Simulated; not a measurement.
# The cost of calculations on CH2FNaOSi

CH2FNaOSi has 7 atoms, and is taken here as neutral and with spin multiplicity 1. A run at the MP2/def2-TZVPP level (195 basis functions) needed 5.7 s, on 1 thread of an Intel Xeon Platinum 8488C (Sapphire Rapids). Every run below took under ten seconds.

Neighbour distances include: Na–Si 2.67 Å, Si–F 1.61 Å, Si–O 1.57 Å, Si–C 1.75 Å. Single points, run with an electronic-structure code. Hardware for each run: 1 thread of an Intel Xeon Platinum 8488C (Sapphire Rapids).

| Method | Basis | Energy (hartree) | Correlation energy (hartree) | HOMO–LUMO gap (eV) | Dipole (D) | Wall time | Notes |
| --- | --- | --- | --- | --- | --- | --- | --- |
| PBE0 | def2-TZVPD (213 functions) | −665.92735 | – | 4.36 | 6.43 | 9.0 s | also forces |
| MP2 | def2-TZVPP (195 functions) | −665.27137 | −0.94716 | – | – | 5.7 s | 9 frozen orbitals |
| CCSD(T) | def2-SVP (85 functions) | −664.52357 | −0.64378 | – | – | 6.6 s | 9 frozen orbitals |

No ratio to PBE0/def2-TZVPD is drawn for MP2/def2-TZVPP or CCSD(T)/def2-SVP, since the runs differ in settings.

Another geometry was used too. Neighbour distances include: Na–Si 2.67 Å, Si–F 1.61 Å, Si–O 1.53 Å, Si–C 1.81 Å. Single point, run with an electronic-structure code. Settings: def2-SVP (85 functions); no search from other starts. r²SCAN-D4 took 1.9 s on 1 thread of an Intel Xeon Platinum 8488C (Sapphire Rapids). Result: energy −665.77494 hartree.

The MP2/def2-TZVPP run was launched with `dft run input.yaml --threads 1 --pin off --max-ram 2610MiB --events-out events.jsonl --progress --plain --runs-dir runs`.

Times are wall-clock times, each measured once on a host shared with other jobs, which makes it rough. The times of the program are those of a development build of December 2026. Unless noted, its times include a search for a lower state from other starts. The results hold for the settings shown, and need not be converged.
